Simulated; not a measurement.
# How long does PBE0 take for Al9B?

Al9B has 10 atoms, and is taken here with a charge of −1 and with spin multiplicity 2. A run at the PBE0-D4/def2-TZVP level (364 basis functions) needed 1.9 min, on 4 threads of an Arm Neoverse V1. Every run below took under five minutes.

Neighbour distances: Al–Al 2.56 to 2.97 Å, Al–B 2.07 to 2.28 Å. Single points, run with an electronic-structure code. Settings: def2-TZVP (364 functions); unrestricted; no search from other starts. Each one ran with 4 threads of an Arm Neoverse V1.

| Method | Energy (hartree) | Wall time | Notes |
| --- | --- | --- | --- |
| LDA | −2197.33084 | 12 s | started from an earlier run |
| PBE-D4 | −2205.74463 | 25 s | started from an earlier run |
| PBE0-D4 | −2205.91105 | 1.9 min |  |

No ratio to PBE-D4 is drawn for PBE0-D4, since the runs differ in settings.

The PBE0-D4 run was launched with `dft run in.yaml --threads 4 --pin off --events-out ev --progress --plain --max-ram 6963MiB`.

Each time is the wall time of a single run on a host shared with other jobs, which makes it rough. The times of the program are those of a development build of December 2026. Results belong to these settings; their convergence is not shown here.
